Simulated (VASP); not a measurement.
# Rb2Nb at 2 levels of theory: results, times and hardware

The system is a crystal of composition Rb2Nb. A relaxation of cell and atoms at the r²SCAN level (3 atoms, 12×12×16 k mesh) took 1.9 h in VASP, with 1 MPI rank on an Intel Xeon.

Starting cell: 3 atoms, space group P6/mmm, edges of 6.784, 6.784 and 2.992 Å, angles of 90°, 90° and 120°, 39.76 Å³ per atom. Relaxations of cell and atoms, run with VASP 6.6.1. Settings: a 12×12×16 k mesh; no spin polarisation. Each one ran with 1 MPI rank on an Intel Xeon.
- PBE (plane waves to 500 eV with PAW (Nb_sv, Rb_sv)): 21 min; relaxed volume 39.31 Å³/atom, no gap
- r²SCAN (plane waves to 550 eV with PAW (Nb_sv, Rb_sv)): 1.9 h; relaxed volume 39.06 Å³/atom, no gap

No cost ratio is given, since the runs differ in settings. The time of r²SCAN includes a first relaxation with PBE, which took 34 min.

Each step of the r²SCAN run was launched with `mpirun -np 1 vasp_std > vasp.out`.

Times are wall-clock times, each measured once on a host shared with other jobs, which makes it rough. The results hold for the settings shown, and need not be converged.
